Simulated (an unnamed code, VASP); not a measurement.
# How long does r²SCAN take for PtCu?

The system is a crystal of composition PtCu. A relaxation of cell and atoms at the r²SCAN level (8 atoms, 5×5×5 k mesh) finished in 16 min in VASP, with 1 MPI rank on an Intel Xeon 6975P-C (Granite Rapids).

Starting cell: 8 atoms, space group Fd-3m, edges of 5.332 Å, angles of 60°, 13.40 Å³ per atom. Relaxation of cell and atoms, computed with VASP 6.6.1. Settings: plane waves to 660 eV with PAW (Cu, Pt); a 5×5×5 k mesh; no spin polarisation. r²SCAN took 16 min with 1 MPI rank on an Intel Xeon 6975P-C (Granite Rapids). Result: relaxed volume 13.75 Å³/atom, no gap.

The time of r²SCAN includes a first relaxation with PBE, which took 6.8 min.

Starting cell: 4 atoms, space group Fd-3m, edges of 4.323 Å, angles of 60°, 14.28 Å³ per atom. Relaxation of cell and atoms, run with the unnamed code. Settings: plane waves to 420 eV with PAW; a 14×14×14 k mesh; no spin polarisation; PBE. Result: relaxed volume 14.26 Å³/atom, no gap.

Each step of the r²SCAN run was launched with `mpirun -np 1 vasp_std > vasp.out`.

Each time is the wall time of a single run on a host shared with other jobs, which makes it rough. The unnamed code was a development build of December 2026. Results belong to these settings; their convergence is not shown here.
